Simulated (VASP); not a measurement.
# What PBE and r²SCAN cost for GdTe

The system is a crystal of composition GdTe. A run at the r²SCAN+U level (2 atoms, 5×5×5 k mesh) finished in 1.9 min in VASP, with 1 MPI rank on an Intel Xeon 6975P-C (Granite Rapids).

Cell: 2 atoms, space group Fm-3m, edges of 4.424 Å, angles of 60°, 30.62 Å³ per atom. Single points with populations, run with VASP 6.6.1. Settings: spin-polarised.
- PBE (plane waves to 600 eV with PAW (Gd, Te); 7×7×7 mesh): 80 s with 1 MPI rank on an AMD EPYC 7R13 (Zen 3); no gap, pressure 0.1 GPa, net moment 6.81 μB
- r²SCAN+U (plane waves to 520 eV with PAW (Gd, Te); 5×5×5 mesh; U = 3 eV on Gd): 1.9 min with 1 MPI rank on an Intel Xeon 6975P-C (Granite Rapids); no gap, pressure −0.9 GPa, net moment 7.23 μB

No ratio is drawn from the two times, since the runs differ in hardware and settings.

The r²SCAN+U run was launched with `mpirun -np 1 vasp_std > vasp.out`.

Times are wall-clock times, each measured once on a host shared with other jobs, which makes it rough. The results hold for the settings shown, and need not be converged.
